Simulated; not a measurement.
# Timings for CGeLi: r²SCAN, CCSD(T) and more

CGeLi (SMILES [Li][C]#[Ge]) has 3 atoms, and is taken here as neutral and with spin multiplicity 2. A run at the CCSD(T)/def2-TZVPP level (98 basis functions) took 42 s, on 1 thread of an Intel Xeon Platinum 8259CL (Cascade Lake).

Neighbour distances: Ge–C 1.81 Å, Li–C 1.93 Å. Single points, computed with an electronic-structure code. Settings: unrestricted. Hardware for each run: 1 thread of an Intel Xeon Platinum 8259CL (Cascade Lake).

| Method | Basis | Energy (hartree) | Correlation energy (hartree) | Dipole (D) | Wall time | Notes |
| --- | --- | --- | --- | --- | --- | --- |
| PBE0 | def2-TZVPD (108 functions) | −2122.18276 | – | 6.71 | 20 s | also forces |
| CCSD(T) | def2-TZVPP (98 functions) | −2121.01184 | −0.42280 | – | 42 s | 10 frozen orbitals |

No cost ratio is given, since the runs differ in settings. ⟨S²⟩ of the unrestricted determinant reaches 1.23, against 0.75 for a pure spin state. The T1 diagnostic reaches 0.059, so coupled cluster is less dependable here than usual.

Another geometry was used too. Neighbour distances: Ge–C 1.80 Å, Li–C 1.85 Å. Single point, run with an electronic-structure code. Settings: def2-SVP (55 functions); unrestricted; no search from other starts. r²SCAN-D4 took 3.9 s on 1 thread of an Intel Xeon Platinum 8259CL (Cascade Lake). Result: energy −2122.17026 hartree.

The CCSD(T)/def2-TZVPP run was launched with `dft run input.yaml --threads 1 --pin off --max-ram 2610MiB --events-out events.jsonl --progress --plain --runs-dir runs`.

Times are wall-clock times, each measured once on a shared host, where other jobs can slow it. The program was a development build of December 2026, and later builds may differ in speed. Unless noted, its times include a search for a lower state from other starts. Results belong to these settings; their convergence is not shown here.
